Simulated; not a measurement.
# Sb2O at 2 levels of theory: results, times and hardware

The system is a crystal of composition Sb2O. A run at the r²SCAN level (6 atoms, 8×8×6 k mesh) finished in 17 s, on 1 thread of an AMD EPYC 9R45 (Zen 5).

Cell: 6 atoms, space group P4/nmm, edges of 4.207, 4.207 and 7.608 Å, angles of 90°, 22.44 Å³ per atom. Single points with forces and stress, run with an electronic-structure code. Settings: an 8×8×6 k mesh; no spin polarisation. Each one ran with 1 thread of an AMD EPYC 9R45 (Zen 5).
- PBE (plane waves to 420 eV with PAW; also bands on a path, DOS, Bader charges, populations and fields on a grid): 57 s; no gap, pressure 0.0 GPa, largest force 0.000 eV/Å
- r²SCAN (plane waves to 500 eV with PAW): 17 s; gap 0.02 eV, pressure −2.1 GPa, largest force 0.271 eV/Å

No ratio is drawn from the two times, since the runs differ in settings.

The r²SCAN run was launched with `dft run input.yaml --threads 1 --pin off --max-ram 2560MiB --backend cpu --events-out ev --progress --plain --runs-dir out`.

Times are wall-clock times, each measured once on a host shared with other jobs, which makes it rough. The times of the program are those of a development build of December 2026. Gaps are read on the k mesh, which can miss the band edges. Results belong to these settings; their convergence is not shown here.
